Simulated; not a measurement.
What PBE and RPA@PBE cost for Na3I4

Na3I4 has 7 atoms, and is taken here with a charge of −1 and with spin multiplicity 1. A run at the RPA@PBE/def2-TZVPD level (341 basis functions) needed 36 s, on 4 threads of an Arm Neoverse V1, building on an earlier run. Every run below took under a minute.

Neighbour distances: Na–I 3.01 to 3.09 Å, Na–Na 3.64 Å. Single points, run with an electronic-structure code. Settings: no search from other starts. Hardware for each run: 4 threads of an Arm Neoverse V1.

Method     Basis                       Energy (hartree)  Correlation energy (hartree)  HOMO–LUMO gap (eV)  Wall time  Notes
PBE-D4     def2-TZVPD (341 functions)  −1677.81743       –                             3.79                11 s       core potential; started from an earlier run; also forces
r²SCAN-D4  def2-TZVPD (341 functions)  −1678.60172       –                             4.52                17 s       core potential; started from an earlier run
HF         STO-3G (135 functions)      −27882.76511      –                             17.07               2.8 s
BHLYP-D4   def2-TZVPD (341 functions)  −1678.03272       –                             6.46                31 s       core potential; started from an earlier run
LC-ωPBE    def2-TZVPD (341 functions)  −1678.16857       –                             8.46                13 s       core potential; started from an earlier run
PBE0-D4    def2-TZVPD (341 functions)  −1677.97658       –                             5.31                23 s       core potential; started from an earlier run
MP2        def2-TZVPD (341 functions)  −1675.25172       −2.53013                      –                   23 s       19 frozen orbitals; core potential; started from an earlier run
RPA@PBE    def2-TZVPD (341 functions)  −1675.92477       −3.25471                      –                   36 s       19 frozen orbitals; core potential; started from an earlier run

No ratio to PBE-D4/def2-TZVPD is drawn for the higher levels, since the runs differ in settings.

The RPA@PBE/def2-TZVPD run was launched with:
    dft run in.yaml --threads 4 --pin off --events-out ev --progress --plain --max-ram 4787MiB

Each time is the wall time of a single run on a shared host, where other jobs can slow it. The times of the program are those of a development build of December 2026. Results belong to these settings; their convergence is not shown here.
